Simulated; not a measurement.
# How long does PBE0 take for CHAgOS?

CHAgOS has 5 atoms, and is taken here with a charge of +1 and with spin multiplicity 2. A run at the PBE0-D4/def2-TZVP level (145 basis functions) finished in 2.4 s, on 4 threads of an Arm Neoverse V2, building on an earlier run.

Neighbour distances: Ag–S 2.32 Å, Ag–C 2.04 Å, C–O 1.12 Å, S–H 1.35 Å. Single points, run with an electronic-structure code. Settings: def2-TZVP (145 functions); unrestricted; no search from other starts; core potential; started from an earlier run. Each run used 4 threads of an Arm Neoverse V2.
- PBE-D4: 1.6 s; energy −658.62535 hartree
- r²SCAN-D4: 4.0 s; energy −658.86949 hartree
- PBE0-D4: 2.4 s; energy −658.63212 hartree

No ratio to PBE-D4 is drawn for r²SCAN-D4 or PBE0-D4, because of a start from an earlier run.

The PBE0-D4 run was launched with `dft run in.yaml --threads 4 --pin off --events-out ev --progress --plain --max-ram 3916MiB`.

Times are wall-clock times, each measured once on a host shared with other jobs, which makes it rough. The times of the program are those of a development build of December 2026. Results belong to these settings; their convergence is not shown here.
